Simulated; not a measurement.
# The cost of calculations on C6H10N2

C6H10N2 (SMILES NC1=C(N)CCC=C1) has 18 atoms, and is taken here as neutral and with spin multiplicity 1. A run at the CCSD(T)/def2-SVP level (162 basis functions) needed 2.2 min, on 2 threads of an Arm Neoverse V2. Every run below took under five minutes.

Neighbour distances: C–N 1.37 to 1.44 Å, C–C 1.35 to 1.53 Å, N–H 1.01 to 1.02 Å, C–H 1.09 to 1.11 Å. Single points, run with an electronic-structure code. Hardware for each run: 2 threads of an Arm Neoverse V2.
- MP2 (def2-TZVPP, 388 functions; 8 frozen orbitals): 29 s; energy −343.42495 hartree, correlation energy −1.40204 hartree
- CCSD(T) (def2-SVP, 162 functions; 8 frozen orbitals): 2.2 min; energy −342.90137 hartree, correlation energy −1.25754 hartree

No cost ratio is given, since the runs differ in settings.

Another geometry was used too. Neighbour distances: C–N 1.40 to 1.42 Å, C–C 1.33 to 1.53 Å, N–H 1.01 Å, C–H 1.08 to 1.10 Å. Single point, run with an electronic-structure code. Settings: def2-SVP (162 functions); no search from other starts. r²SCAN-D4 took 5.1 s on 2 threads of an Arm Neoverse V2. Result: energy −343.68246 hartree, HOMO–LUMO gap 3.04 eV.

The CCSD(T)/def2-SVP run was launched with `dft run input.yaml --threads 2 --pin off --max-ram 5220MiB --events-out events.jsonl --progress --plain --runs-dir runs`.

Times are wall-clock times, each measured once on a shared host, where other jobs can slow it. The program was a development build of December 2026, and later builds may differ in speed. Unless noted, its times include a search for a lower state from other starts. Results belong to these settings; their convergence is not shown here.
